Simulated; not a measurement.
# How long does ωB97 take for C2H7AlTe?

C2H7AlTe has 11 atoms, and is taken here with a charge of +1 and with spin multiplicity 2. A run at the ωB97/ANO-RCC-VTZP level (260 basis functions) finished in 96 s, on 4 threads of an Arm Neoverse V1.

Neighbour distances: Al–Te 2.54 Å, Al–C 1.95 Å, Te–H 1.66 Å, C–H 1.09 to 1.10 Å. Single points, run with an electronic-structure code. Each one ran with 4 threads of an Arm Neoverse V1.

| Method | Basis | Energy (hartree) | Wall time | Notes |
| --- | --- | --- | --- | --- |
| wPBEh | def2-TZVP (191 functions) | −590.46743 | 23 s | restricted open-shell; core potential |
| ωB97 | ANO-RCC-VTZP (260 functions) | −7117.48936 | 96 s | unrestricted; also forces |

No ratio is drawn from the two times, since the runs differ in settings.

The ωB97/ANO-RCC-VTZP run was launched with `dft run in.yaml --threads 4 --pin off --events-out ev --progress --plain --max-ram 10444MiB`.

Times are wall-clock times, each measured once on a shared host, where other jobs can slow it. The times of the program are those of a development build of December 2026. Unless noted, its times include a search for a lower state from other starts. The results hold for the settings shown, and need not be converged.
